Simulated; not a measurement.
# How long does PBE0 take for C12H9NO2Te?

C12H9NO2Te (SMILES c1coc(COc2cc3cnccc3[te]2)c1) has 25 atoms, and is taken here as neutral and with spin multiplicity 3, which need not be its ground state. A run at the PBE0/def2-SVP level (281 basis functions) took 1.9 min, on 8 threads of an Intel Xeon Platinum 8259CL (Cascade Lake).

Neighbour distances include: C–Te 2.11 to 2.13 Å, C–O 1.34 to 1.45 Å, C–N 1.33 to 1.35 Å, C–C 1.37 to 1.49 Å. Single point, run with an electronic-structure code. Settings: def2-SVP (281 functions); unrestricted; core potential. PBE0 took 1.9 min on 8 threads of an Intel Xeon Platinum 8259CL (Cascade Lake). Result: energy −934.50269 hartree.

Another geometry was used too. Neighbour distances include: C–Te 2.10 to 2.11 Å, C–O 1.34 to 1.42 Å, C–N 1.32 to 1.33 Å, C–C 1.34 to 1.49 Å. Single point, computed with an electronic-structure code. Settings: def2-SVP (281 functions); unrestricted; no search from other starts; core potential. r²SCAN-D4 took 8.7 s on 8 threads of an Intel Xeon Platinum 8375C (Ice Lake). Result: energy −934.99375 hartree.

The PBE0 run was launched with `dft run input.yaml --threads 8 --pin off --max-ram 20880MiB --events-out events.jsonl --progress --plain --runs-dir runs`.

Each time is the wall time of a single run on a host shared with other jobs, which makes it rough. The program was a development build of December 2026, and later builds may differ in speed. Unless noted, its times include a search for a lower state from other starts. The results hold for the settings shown, and need not be converged.
